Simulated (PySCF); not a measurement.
# What PW91 and PBE0 cost for C20H18

C20H18 (SMILES CC(C)(C)c1ccc2c(c1)C=C1C2=Cc2ccccc21) has 38 atoms, and is taken here as neutral and with spin multiplicity 1. An NMR calculation at the PBE0/pcSseg-1 level (430 basis functions) needed 38 s in PySCF, on 2 threads of an Arm Neoverse V2.

Neighbour distances: C–C 1.35 to 1.54 Å, C–H 1.08 to 1.09 Å. NMR calculations, computed with PySCF 2.14.0 (with in-house routines). Settings: pcSseg-1 (430 functions); density fitting.

| Method | Mean C shielding (ppm) | Mean H shielding (ppm) | HOMO–LUMO gap (eV) | Wall time | Hardware |
| --- | --- | --- | --- | --- | --- |
| PW91 | 63.4 | 27.75 | 1.80 | 56 s | 1 thread, Arm Neoverse V1 |
| PBE0 | 68.0 | 27.69 | 3.32 | 38 s | 2 threads, Arm Neoverse V2 |

No ratio is drawn from the two times, since the runs differ in hardware and settings.

Times are wall-clock times, each measured once on a shared host, where other jobs can slow it. The results hold for the settings shown, and need not be converged.
